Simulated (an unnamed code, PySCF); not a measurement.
# Timings for C5H9B: r²SCAN and more

C5H9B (SMILES BC1CC12CC2) has 15 atoms, and is taken here as neutral and with spin multiplicity 1.

Neighbour distances: C–C 1.46 to 1.54 Å, B–C 1.54 Å, C–H 1.08 to 1.09 Å, B–H 1.17 Å. Single points, computed with the unnamed code. Each one ran with 2 threads of an Intel Xeon.

| Method | Basis | Energy (hartree) | Wall time | Notes |
| --- | --- | --- | --- | --- |
| r²SCAN-D4 | def2-SVP (129 functions) | −220.40304 | 3.3 s | no search from other starts |
| HF | STO-3G (39 functions) | −216.55315 | 0.75 s |  |

No cost ratio is given, since the runs differ in settings.

Neighbour distances: C–C 1.46 to 1.54 Å, B–C 1.54 Å, C–H 1.08 to 1.09 Å, B–H 1.17 Å. NMR calculation with field gradients, run with PySCF 2.14.0 (with in-house routines). Settings: pcJ-1 (252 functions); density fitting; ωB97X-D. Result: mean C shielding 169.1 ppm, mean H shielding 29.36 ppm, HOMO–LUMO gap 10.54 eV.

The r²SCAN-D4/def2-SVP run was launched with `dft run input.yaml --threads 2 --pin off --max-ram 4350MiB --events-out events.jsonl --progress --plain --runs-dir runs`.

Each time is the wall time of a single run on a host shared with other jobs, which makes it rough. The times of the unnamed code are those of a development build of December 2026. Unless noted, its times include a search for a lower state from other starts. The results hold for the settings shown, and need not be converged.
